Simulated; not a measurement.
# Timings for PbSi: PBEsol and r²SCAN

The system is a crystal of composition PbSi. A relaxation of cell and atoms at the r²SCAN level (4 atoms, 10×10×12 k mesh) took 9.5 min, on 1 thread of an Arm Neoverse V2. Every run below took under ten minutes.

Starting cell: 4 atoms, space group Cmcm, edges of 5.884, 5.884 and 3.753 Å, angles of 90°, 90° and 130.3°, 24.79 Å³ per atom. Relaxation of cell and atoms, computed with an electronic-structure code. Settings: plane waves to 500 eV with PAW; a 10×10×12 k mesh; no spin polarisation. r²SCAN took 9.5 min on 1 thread of an Arm Neoverse V2. Result: relaxed volume 24.90 Å³/atom, no gap.

Starting cell: 4 atoms, space group Cmcm, edges of 5.365, 5.365 and 3.584 Å, angles of 90°, 90° and 134.5°, 18.40 Å³ per atom. Relaxation of cell and atoms, computed with an electronic-structure code. Settings: plane waves to 420 eV with PAW; a 6×6×6 k mesh; no spin polarisation. PBEsol took 27 s on 1 thread of an Intel Xeon Platinum 8488C (Sapphire Rapids). Result: relaxed volume 23.51 Å³/atom, no gap.

The r²SCAN run was launched with `dft run input.yaml --threads 1 --pin off --max-ram 2560MiB --backend cpu --events-out ev --progress --plain --runs-dir out`.

Times are wall-clock times, each measured once on a host shared with other jobs, which makes it rough. The program was a development build of December 2026, and later builds may differ in speed. Results belong to these settings; their convergence is not shown here.
